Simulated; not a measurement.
# How long does r²SCAN take for C5H9Al?

C5H9Al (SMILES C=C(C)C=[CH][AlH2]) has 15 atoms, and is taken here as neutral and with spin multiplicity 1. A run at the r²SCAN-D4/def2-SVP level (133 basis functions) needed 1.3 s, on 4 threads of an Intel Xeon Platinum 8375C (Ice Lake). Every run below took under ten seconds.

Neighbour distances: Al–C 1.98 Å, C–C 1.33 to 1.49 Å, Al–H 1.55 to 1.56 Å, C–H 1.08 to 1.10 Å. Single points, computed with an electronic-structure code. Each one ran with 4 threads of an Intel Xeon Platinum 8375C (Ice Lake).

| Method | Basis | Energy (hartree) | Wall time | Notes |
| --- | --- | --- | --- | --- |
| r²SCAN-D4 | def2-SVP (133 functions) | −437.94372 | 1.3 s | no search from other starts |
| HF | STO-3G (43 functions) | −431.19018 | 0.16 s |  |

No ratio is drawn from the two times, since the runs differ in settings.

The r²SCAN-D4/def2-SVP run was launched with `dft run input.yaml --threads 4 --pin off --max-ram 7830MiB --events-out events.jsonl --progress --plain --runs-dir runs`.

Times are wall-clock times, each measured once on a host shared with other jobs, which makes it rough. The times of the program are those of a development build of December 2026. Unless noted, its times include a search for a lower state from other starts. Results belong to these settings; their convergence is not shown here.
